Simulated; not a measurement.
# LaZn25Se27: results and run times by method

The system is a supercell of composition LaZn25Se27 with a charge of −1 per cell. A run at the HSE06 level (53 atoms, 1×1×1 shifted k mesh) took 32 s, on one NVIDIA H100 GPU and 2 threads of an AMD EPYC 7R13 (Zen 3).

Cell: 53 atoms, edges of 12.017 Å, angles of 60°, 23.15 Å³ per atom. Single points with forces, computed with an electronic-structure code. Settings: no spin polarisation. Hardware for each run: one NVIDIA H100 GPU and 2 threads of an AMD EPYC 7R13 (Zen 3).
- PBE (plane waves to 420 eV with PAW (an earlier set); 2×2×2 shifted mesh): 6.0 s; gap 1.80 eV, largest force 0.143 eV/Å
- r²SCAN (plane waves to 500 eV with PAW (an earlier set); 1×1×1 shifted mesh): 3.7 s; gap 2.28 eV, largest force 0.255 eV/Å
- HSE06 (plane waves to 420 eV with PAW (an earlier set); 1×1×1 shifted mesh): 32 s; gap 2.88 eV, largest force 0.178 eV/Å

No ratio to PBE is drawn for r²SCAN or HSE06, since the runs differ in settings.

Times are wall-clock times, each measured once on a host shared with other jobs, which makes it rough. Other jobs may have used the GPU too. The times of the program are those of a development build of December 2026. Gaps lie between the cell's highest filled and lowest empty level on the k mesh. The results hold for the settings shown, and need not be converged.
